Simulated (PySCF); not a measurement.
# The cost of calculations on C9H10FNO3

C9H10FNO3 (SMILES O=[N+]([O-])c1ccc(OCCCF)cc1) has 24 atoms, and is taken here as neutral and with spin multiplicity 1. An NMR calculation at the B3LYP/pcSseg-1 level (288 basis functions) finished in 2.8 min in PySCF, on 1 thread of an AMD EPYC 9R14 (Zen 4).

Neighbour distances include: N–O 1.21 Å, C–F 1.37 Å, C–O 1.35 to 1.41 Å, C–N 1.43 Å. NMR calculations, run with PySCF 2.14.0 (with in-house routines). Settings: pcSseg-1 (288 functions); density fitting. Hardware for each run: 1 thread of an AMD EPYC 9R14 (Zen 4).

| Method | Mean C shielding (ppm) | Mean H shielding (ppm) | HOMO–LUMO gap (eV) | Wall time | Notes |
| --- | --- | --- | --- | --- | --- |
| PBE | 72.1 | 26.17 | 3.17 | 3.9 min |  |
| B3LYP | 69.4 | 26.38 | 4.62 | 2.8 min |  |
| PBE0 | 75.5 | 26.22 | 5.03 | 2.8 min | also fields on a grid |

No ratio to PBE is drawn for B3LYP or PBE0, because of different settings or possibly different loads on the hosts. A busy host probably lengthened the runs of PBE, B3LYP and PBE0.

Times are wall-clock times, each measured once on a host shared with other jobs, which makes it rough. The results hold for the settings shown, and need not be converged.
